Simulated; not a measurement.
# Timings for C2H2SSe: BLYP, CCSD(T) and more

C2H2SSe (SMILES S=C1C[Se]1) has 6 atoms, and is taken here as neutral and with spin multiplicity 1. A run at the CCSD(T)/def2-TZVPP level (180 basis functions) needed 77 s, on 2 threads of an Arm Neoverse V1. Every run below took under five minutes.

Neighbour distances: C–Se 1.89 to 1.99 Å, C–S 1.59 Å, C–C 1.45 Å, C–H 1.09 Å. Single points, computed with an electronic-structure code. Hardware for each run: 2 threads of an Arm Neoverse V1.

| Method | Basis | Energy (hartree) | Correlation energy (hartree) | HOMO–LUMO gap (eV) | Dipole (D) | Wall time | Notes |
| --- | --- | --- | --- | --- | --- | --- | --- |
| BLYP-D4 | def2-TZVPP (180 functions) | −2877.18034 | – | 2.38 | – | 2.4 s |  |
| revPBE-D4 | def2-TZVPP (180 functions) | −2876.89150 | – | 2.41 | – | 2.4 s |  |
| B97M-V | def2-TZVPP (180 functions) | −2876.61973 | – | 2.80 | – | 12 s |  |
| r²SCAN-D4 | def2-TZVPP (180 functions) | −2877.07549 | – | 2.70 | 2.18 | 6.0 s | also forces |
| HSE06-D4 | def2-TZVPP (180 functions) | −2876.63554 | – | 3.56 | – | 3.8 s |  |
| PBE0-D4 | def2-TZVPP (180 functions) | −2876.64387 | – | 4.32 | – | 3.7 s |  |
| r²SCANh-D4 | def2-TZVPP (180 functions) | −2877.06380 | – | 3.42 | – | 6.5 s |  |
| PBE-QIDH | def2-TZVPP (180 functions) | −2876.21845 | – | – | – | 7.0 s | 16 frozen orbitals |
| MP2 | def2-QZVPP (333 functions) | −2875.41601 | −1.10409 | – | – | 23 s | 16 frozen orbitals |
| RPA@PBE | def2-TZVPP (180 functions) | −2875.39177 | −1.19567 | – | – | 5.5 s | 16 frozen orbitals |
| CCSD(T) | def2-TZVPP (180 functions) | −2875.07466 | −0.82430 | – | – | 77 s | 16 frozen orbitals |

At the same numerical settings on the same kind of machine, PBE-QIDH/def2-TZVPP took about 3.0 times as long as BLYP-D4/def2-TZVPP, RPA@PBE/def2-TZVPP about 2.3 times and CCSD(T)/def2-TZVPP about 33 times. No ratio to BLYP-D4/def2-TZVPP is drawn for r²SCAN-D4/def2-TZVPP or MP2/def2-QZVPP, since the runs differ in settings.

The CCSD(T)/def2-TZVPP run was launched with `dft run in.yaml --threads 2 --pin off --events-out ev --progress --plain --max-ram 4352MiB`.

Each time is the wall time of a single run on a shared host, where other jobs can slow it. The times of the program are those of a development build of December 2026. Unless noted, its times include a search for a lower state from other starts. Results belong to these settings; their convergence is not shown here.
